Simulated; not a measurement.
# What LDA and CCSD(T) cost for C2H6FNSi

C2H6FNSi (SMILES FC=NC[SiH3]) has 11 atoms, and is taken here as neutral and with spin multiplicity 1. A run at the CCSD(T)/def2-TZVPP level (250 basis functions) took 2.5 min, on 4 threads of an Arm Neoverse V1. Every run below took under five minutes.

Neighbour distances include: Si–C 1.89 Å, C–F 1.35 Å, C–N 1.24 to 1.44 Å, Si–H 1.48 to 1.49 Å. Single points, computed with an electronic-structure code. Hardware for each run: 4 threads of an Arm Neoverse V1.

| Method | Basis | Energy (hartree) | Correlation energy (hartree) | HOMO–LUMO gap (eV) | Dipole (D) | Wall time | Notes |
| --- | --- | --- | --- | --- | --- | --- | --- |
| LDA | def2-TZVPP (250 functions) | −520.99944 | – | 5.34 | – | 1.2 s |  |
| revPBE-D4 | def2-TZVPP (250 functions) | −523.87914 | – | 5.52 | – | 1.9 s |  |
| B97M-V | def2-TZVPP (250 functions) | −523.86820 | – | 6.27 | – | 9.0 s |  |
| r²SCAN-D4 | def2-TZVPP (250 functions) | −523.84207 | – | 6.05 | 0.40 | 4.4 s | also forces |
| CAM-B3LYP-D4 | def2-TZVPP (250 functions) | −523.90970 | – | 10.51 | – | 3.2 s |  |
| HSE06-D4 | def2-TZVPP (250 functions) | −523.59585 | – | 7.21 | – | 3.0 s |  |
| PBE0-D4 | def2-TZVPP (250 functions) | −523.61444 | – | 7.99 | – | 2.7 s |  |
| B2PLYP | def2-TZVPP (250 functions) | −523.69767 | – | – | – | 4.9 s | 9 frozen orbitals |
| MP2 | def2-QZVPP (478 functions) | −523.12212 | −0.97379 | – | – | 21 s | 9 frozen orbitals |
| RPA@PBE | def2-TZVPP (250 functions) | −523.54659 | −1.48276 | – | – | 5.0 s | 9 frozen orbitals |
| CCSD(T) | def2-TZVPP (250 functions) | −523.11093 | −0.98203 | – | – | 2.5 min | 9 frozen orbitals |

On like hardware and at like settings, B2PLYP/def2-TZVPP took about 4.1 times as long as LDA/def2-TZVPP, RPA@PBE/def2-TZVPP about 4.2 times and CCSD(T)/def2-TZVPP about 120 times. No ratio to LDA/def2-TZVPP is drawn for r²SCAN-D4/def2-TZVPP or MP2/def2-QZVPP, since the runs differ in settings.

The CCSD(T)/def2-TZVPP run was launched with `dft run in.yaml --threads 4 --pin off --events-out ev --progress --plain --max-ram 10444MiB`.

Times are wall-clock times, each measured once on a shared host, where other jobs can slow it. The program was a development build of December 2026, and later builds may differ in speed. Unless noted, its times include a search for a lower state from other starts. The results hold for the settings shown, and need not be converged.
